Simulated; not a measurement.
# How long does r²SCAN take for AlSi3HCl?

AlSi3HCl has 6 atoms, and is taken here as neutral and with spin multiplicity 2. A run at the r²SCAN-D4/def2-SVP level (95 basis functions) finished in 9.3 s, on 2 threads of an Arm Neoverse V2. Every run below took under ten seconds.

Neighbour distances: Al–Cl 2.20 Å, Si–Si 2.20 Å, Al–Si 2.39 to 2.48 Å, Al–H 1.63 Å. Single points, computed with an electronic-structure code. Settings: unrestricted. Hardware for each run: 2 threads of an Arm Neoverse V2.
- r²SCAN-D4 (def2-SVP, 95 functions; no search from other starts): 9.3 s; energy −1570.93225 hartree
- HF (STO-3G, 46 functions): 6.0 s; energy −1550.79869 hartree

No ratio is drawn from the two times, since the runs differ in settings. ⟨S²⟩ of the unrestricted determinant reaches 1.82, against 0.75 for a pure spin state.

The r²SCAN-D4/def2-SVP run was launched with `dft run input.yaml --threads 2 --pin off --max-ram 4350MiB --events-out events.jsonl --progress --plain --runs-dir runs`.

Each time is the wall time of a single run on a host shared with other jobs, which makes it rough. The times of the program are those of a development build of December 2026. Unless noted, its times include a search for a lower state from other starts. The results hold for the settings shown, and need not be converged.
